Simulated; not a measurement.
The cost of calculations on CFGaOS

CFGaOS has 5 atoms, and is taken here as neutral and with spin multiplicity 1. A run at the CCSD(T)/def2-TZVPP level (183 basis functions) took 1.7 min, on 2 threads of an Arm Neoverse V1.

Neighbour distances: Ga–F 1.80 Å, C–S 1.57 Å, C–O 1.15 Å. No bond of normal length joins GaF and COS, which come within 2.97 Å. Single points, computed with an electronic-structure code. Each one ran with 2 threads of an Arm Neoverse V1.

Method      Basis                       Energy (hartree)  Correlation energy (hartree)  HOMO–LUMO gap (eV)  Dipole (D)  Wall time  Notes
LDA         def2-TZVPP (183 functions)  −2530.50646       –                             4.24                –           1.2 s
BLYP-D4     def2-TZVPP (183 functions)  −2536.48219       –                             4.29                –           2.2 s
B97M-V      def2-TZVPP (183 functions)  −2535.87426       –                             4.58                –           8.0 s
r²SCAN-D4   def2-TZVPP (183 functions)  −2536.26819       –                             4.68                2.23        6.0 s      also forces
HSE06-D4    def2-TZVPP (183 functions)  −2535.77456       –                             5.32                –           3.9 s
PBE0-D4     def2-TZVPP (183 functions)  −2535.79132       –                             6.10                –           3.6 s
r²SCAN0-D4  def2-TZVPP (183 functions)  −2536.19600       –                             6.39                –           6.5 s
PBE-QIDH    def2-TZVPP (183 functions)  −2535.32600       –                             –                   –           6.5 s      17 frozen orbitals
MP2         def2-QZVPP (330 functions)  −2534.50716       −1.31698                      –                   –           20 s       17 frozen orbitals
RPA@PBE     def2-TZVPP (183 functions)  −2534.56837       −1.51938                      –                   –           7.5 s      17 frozen orbitals
CCSD(T)     def2-TZVPP (183 functions)  −2534.17824       −1.04880                      –                   –           1.7 min    17 frozen orbitals

At the same numerical settings on the same kind of machine, PBE-QIDH/def2-TZVPP took about 5.2 times as long as LDA/def2-TZVPP, RPA@PBE/def2-TZVPP about 6.0 times and CCSD(T)/def2-TZVPP about 80 times. No ratio to LDA/def2-TZVPP is drawn for r²SCAN-D4/def2-TZVPP or MP2/def2-QZVPP, since the runs differ in settings.

The CCSD(T)/def2-TZVPP run was launched with:
    dft run in.yaml --threads 2 --pin off --events-out ev --progress --plain --max-ram 4352MiB

Each time is the wall time of a single run on a shared host, where other jobs can slow it. The times of the program are those of a development build of December 2026. Unless noted, its times include a search for a lower state from other starts. Results belong to these settings; their convergence is not shown here.
